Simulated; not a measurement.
# The cost of calculations on C3H7NS

C3H7NS (SMILES NC1CC1S) has 12 atoms, and is taken here as neutral and with spin multiplicity 1. A run at the CCSD(T)/def2-TZVPP level (264 basis functions) took 1.9 min, on 4 threads of an AMD EPYC 7B13 (Zen 3). Every run below took under five minutes.

Neighbour distances include: C–S 1.77 Å, C–N 1.43 Å, C–C 1.48 to 1.52 Å, S–H 1.34 Å. Single points, run with an electronic-structure code. Each run used 4 threads of an AMD EPYC 7B13 (Zen 3).

| Method | Basis | Energy (hartree) | Correlation energy (hartree) | HOMO–LUMO gap (eV) | Dipole (D) | Wall time | Notes |
| --- | --- | --- | --- | --- | --- | --- | --- |
| LDA | def2-TZVPP (264 functions) | −568.59387 | – | 4.97 | – | 1.2 s |  |
| revPBE-D4 | def2-TZVPP (264 functions) | −571.42338 | – | 5.05 | – | 1.7 s |  |
| B97M-V | def2-TZVPP (264 functions) | −571.40979 | – | 5.65 | – | 6.0 s |  |
| r²SCAN-D4 | def2-TZVPP (264 functions) | −571.38715 | – | 5.65 | 0.99 | 3.8 s | also forces |
| HF | def2-TZVPP (264 functions) | −569.69240 | – | – | – | 1.5 s |  |
| BHLYP-D4 | def2-TZVPP (264 functions) | −571.41204 | – | 9.44 | – | 2.7 s |  |
| HSE06-D4 | def2-TZVPP (264 functions) | −571.16245 | – | 6.57 | – | 2.9 s |  |
| PBE0-D4 | def2-TZVPP (264 functions) | −571.18064 | – | 7.35 | – | 2.6 s |  |
| PBE-QIDH | def2-TZVPP (264 functions) | −571.06184 | – | – | – | 4.9 s | 9 frozen orbitals |
| MP2 | def2-QZVPP (508 functions) | −570.67132 | −0.95954 | – | – | 20 s | 9 frozen orbitals |
| RPA@PBE | def2-TZVPP (264 functions) | −571.10888 | −1.46656 | – | – | 4.3 s | 9 frozen orbitals |
| CCSD(T) | def2-TZVPP (264 functions) | −570.67530 | −0.98290 | – | – | 1.9 min | 9 frozen orbitals |

On like hardware and at like settings, PBE-QIDH/def2-TZVPP took about 4.2 times as long as LDA/def2-TZVPP, RPA@PBE/def2-TZVPP about 3.7 times and CCSD(T)/def2-TZVPP about 98 times. No ratio to LDA/def2-TZVPP is drawn for r²SCAN-D4/def2-TZVPP or MP2/def2-QZVPP, since the runs differ in settings.

The CCSD(T)/def2-TZVPP run was launched with `dft run in.yaml --threads 4 --pin off --events-out ev --progress --plain --max-ram 10444MiB`.

Times are wall-clock times, each measured once on a shared host, where other jobs can slow it. The times of the program are those of a development build of December 2026. Unless noted, its times include a search for a lower state from other starts. The results hold for the settings shown, and need not be converged.
